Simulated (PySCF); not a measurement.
# What M06-L and B3LYP cost for BiO3

BiO3 has 4 atoms, and is taken here with a charge of −1 and with spin multiplicity 1. A run at the B3LYP level (68 basis functions) took 2.8 s in PySCF, on 2 threads of an Intel Xeon Platinum 8259CL (Cascade Lake), building on an earlier run.

Neighbour distances: Bi–O 1.96 Å. Single points with forces, computed with PySCF 2.14.0. Settings: Bi def2-SVP with ECP60, O def2-SVP (68 functions); density fitting; started from an earlier run. Each one ran with 2 threads of an Intel Xeon Platinum 8259CL (Cascade Lake).
- M06-L: 4.2 s; energy −440.11803 hartree, HOMO–LUMO gap 2.39 eV
- HF: 1.4 s; energy −437.73387 hartree, HOMO–LUMO gap 11.46 eV
- B3LYP: 2.8 s; energy −440.06811 hartree, HOMO–LUMO gap 3.97 eV
- TPSSh: 3.9 s; energy −439.94272 hartree, HOMO–LUMO gap 3.18 eV

No ratio to M06-L is drawn for B3LYP or TPSSh, because of a start from an earlier run.

The B3LYP run was launched with `OMP_NUM_THREADS=2 python run.py`.

Times are wall-clock times, each measured once on a host shared with other jobs, which makes it rough. Results belong to these settings; their convergence is not shown here.
